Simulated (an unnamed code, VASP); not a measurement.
# What r²SCAN cost for HfCu14

The system is a slab of composition HfCu14. A relaxation of the atoms at the r²SCAN level (15 atoms, 6×6×1 k mesh) took 2.0 min in the unnamed code, on 4 threads of an Intel Xeon Platinum 8375C (Ice Lake).

Starting cell: 15 atoms, edges of 4.383, 4.383 and 20.265 Å, angles of 90°, 90° and 120°. Relaxation of the atoms, computed with the unnamed code. Settings: plane waves to 500 eV with PAW (an earlier set); a 6×6×1 k mesh; no spin polarisation. r²SCAN took 2.0 min on 4 threads of an Intel Xeon Platinum 8375C (Ice Lake). Result: no gap.

Another structure of this composition, at the start: 15 atoms, edges of 4.444, 4.444 and 20.380 Å, angles of 90°, 90° and 120°. Relaxation of the atoms, computed with VASP 6.6.1. Settings: plane waves to 520 eV with PAW (Cu, Hf_pv); a 6×6×1 k mesh; no spin polarisation; PBE. Result: no gap.

The r²SCAN run was launched with `dft run input.yaml --threads 4 --pin off --max-ram 10240MiB --backend cpu --events-out ev --progress --plain --runs-dir out`.

Each time is the wall time of a single run on a shared host, where other jobs can slow it. The unnamed code was a development build of December 2026, and later builds may differ in speed. Results belong to these settings; their convergence is not shown here.
